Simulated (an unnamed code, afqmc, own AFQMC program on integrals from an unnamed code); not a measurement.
# The cost of calculations on MnS

MnS has 2 atoms, and is taken here as neutral and with spin multiplicity 8, which need not be its ground state.

Neighbour distances: Mn–S 2.06 Å. Single points, computed with the unnamed code.

| Method | Basis | Energy (hartree) | Correlation energy (hartree) | Wall time | Hardware | Notes |
| --- | --- | --- | --- | --- | --- | --- |
| LDA | def2-SVP (49 functions) | −1545.09233 | – | 1.6 s | 1 thread, Intel Xeon Platinum 8581C (Emerald Rapids) | unrestricted |
| PBE | def2-SVP (49 functions) | −1548.42717 | – | 2.7 s | 1 thread, Intel Xeon Platinum 8581C (Emerald Rapids) | unrestricted |
| B97M-V | def2-SVP (49 functions) | −1548.48382 | – | 12 s | 1 thread, Intel Xeon Platinum 8581C (Emerald Rapids) | unrestricted |
| r²SCAN | def2-SVP (49 functions) | −1548.80936 | – | 6.0 s | 1 thread, Intel Xeon Platinum 8581C (Emerald Rapids) | unrestricted |
| HF | def2-SVP (49 functions) | −1547.07926 | – | 2.0 s | 1 thread, Intel Xeon Platinum 8581C (Emerald Rapids) | unrestricted |
| B3LYP | def2-SVP (49 functions) | −1548.88374 | – | 1.4 s | 1 thread, Intel Xeon Platinum 8581C (Emerald Rapids) | unrestricted |
| PBE0 | def2-SVP (49 functions) | −1548.49905 | – | 1.4 s | 1 thread, Intel Xeon Platinum 8581C (Emerald Rapids) | unrestricted |
| ωB97M-V | def2-SVP (49 functions) | −1548.75364 | – | 7.0 s | 1 thread, Intel Xeon Platinum 8581C (Emerald Rapids) | unrestricted |
| B2PLYP | def2-SVP (49 functions) | −1548.42087 | – | 2.0 s | 1 thread, Intel Xeon Platinum 8581C (Emerald Rapids) | 14 frozen orbitals; unrestricted |
| MP2 | def2-SVPD (61 functions) | −1547.27435 | −0.18635 | 2.3 s | 1 thread, Intel Xeon Platinum 8581C (Emerald Rapids) | 14 frozen orbitals; restricted open-shell |
| RPA@PBE | def2-SVP (49 functions) | −1547.37556 | −0.34475 | 2.8 s | 1 thread, Intel Xeon Platinum 8581C (Emerald Rapids) | 14 frozen orbitals; unrestricted |
| CCSD(T) | def2-SVP (49 functions) | −1547.27672 | −0.19746 | 2.7 s | 1 thread, Intel Xeon Platinum 8581C (Emerald Rapids) | 14 frozen orbitals; unrestricted |
| CCSD(T) | def2-QZVPP (170 functions) | −1547.72929 | −0.32104 | 34 s | 1 × NVIDIA H100 + 1 thread, AMD EPYC 7R13 (Zen 3) | 14 frozen orbitals; unrestricted |
| CCSDT(Q) | def2-SVP (49 functions) | −1547.27771 | −0.19845 | 15 s | 1 thread, Intel Xeon Platinum 8581C (Emerald Rapids) | 14 frozen orbitals; unrestricted |

No ratio to PBE/def2-SVP is drawn for the higher levels, because of different hardware or settings or searches for a lower state. CCSDT(Q)/def2-SVP lies 0.99 millihartree below CCSD(T)/def2-SVP.

The geometry is the same as above. Single point, run with afqmc (an in-house AFQMC program). Settings: def2-TZVPP (106 functions); unrestricted; 13 correlated electrons; integrals made beforehand. AFQMC/CISD (phaseless, with the CISD trial state; statistical error 0.20 millihartree) result: energy −1547.67270 hartree.

The AFQMC/CISD/def2-TZVPP run was launched with `afqmc ham --method phaseless --trial cisd --walkers 1200 --populations 20 --least-time 60 --time-step 0.005 --steps-per-block 50 --equilibration-blocks 40 --max-blocks 4000 --target-error 0.00021 --factor-cut 1e-05 --start spin_pure --seed 1642 --release-times 0.24,0.6,1.2,1.8,2.6 --release-step 0.04 --release-every 3 --taylor-order 6`.

Times are wall-clock times, each measured once on a shared host, where other jobs can slow it. Other jobs may have used the GPU too. The times of the unnamed code are those of a development build of December 2026. Unless noted, its times include a search for a lower state from other starts. Results belong to these settings; their convergence is not shown here.
